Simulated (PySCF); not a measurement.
The cost of calculations on C6H8O

C6H8O (SMILES C=COC(=C)C=C) has 15 atoms, and is taken here as neutral and with spin multiplicity 1. An NMR calculation at the PBE0/def2-SVP level (138 basis functions) took 16 s in PySCF, on 1 thread of an Arm Neoverse V1. Every run below took under a minute.

Neighbour distances: C–O 1.36 to 1.37 Å, C–C 1.32 to 1.46 Å, C–H 1.07 to 1.08 Å. NMR calculations, computed with PySCF 2.14.0 (with in-house routines). Settings: density fitting. Hardware for each run: 1 thread of an Arm Neoverse V1.

Method  Basis                     Mean C shielding (ppm)  Mean H shielding (ppm)  HOMO–LUMO gap (eV)  Wall time  Notes
KT3     pcSseg-1 (159 functions)  65.8                    26.45                   3.78                17 s       continuum solvent, chloroform; also field gradients and a triplet excitation
PBE0    def2-SVP (138 functions)  73.4                    26.57                   5.72                16 s

No ratio is drawn from the two times, since the runs differ in settings.

Each time is the wall time of a single run on a host shared with other jobs, which makes it rough. The results hold for the settings shown, and need not be converged.
